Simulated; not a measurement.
# What HF and r²SCAN cost for C3H3F2NO

C3H3F2NO (SMILES FC(F)OC1=NC1) has 10 atoms, and is taken here as neutral and with spin multiplicity 1. A run at the r²SCAN-D4/def2-SVP level (113 basis functions) needed 1.8 s, on 2 threads of an Intel Xeon at 2.7 GHz. Every run below took under ten seconds.

Neighbour distances include: C–F 1.34 Å, C–O 1.31 to 1.38 Å, C–N 1.25 to 1.52 Å, C–C 1.44 Å. Single points, run with an electronic-structure code. Each one ran with 2 threads of an Intel Xeon at 2.7 GHz.
- r²SCAN-D4 (def2-SVP, 113 functions; no search from other starts): 1.8 s; energy −445.14611 hartree
- HF (STO-3G, 38 functions): 0.25 s; energy −437.51877 hartree

No ratio is drawn from the two times, since the runs differ in settings.

The r²SCAN-D4/def2-SVP run was launched with `dft run input.yaml --threads 2 --pin off --max-ram 4350MiB --events-out events.jsonl --progress --plain --runs-dir runs`.

Times are wall-clock times, each measured once on a shared host, where other jobs can slow it. The times of the program are those of a development build of December 2026. Unless noted, its times include a search for a lower state from other starts. Results belong to these settings; their convergence is not shown here.
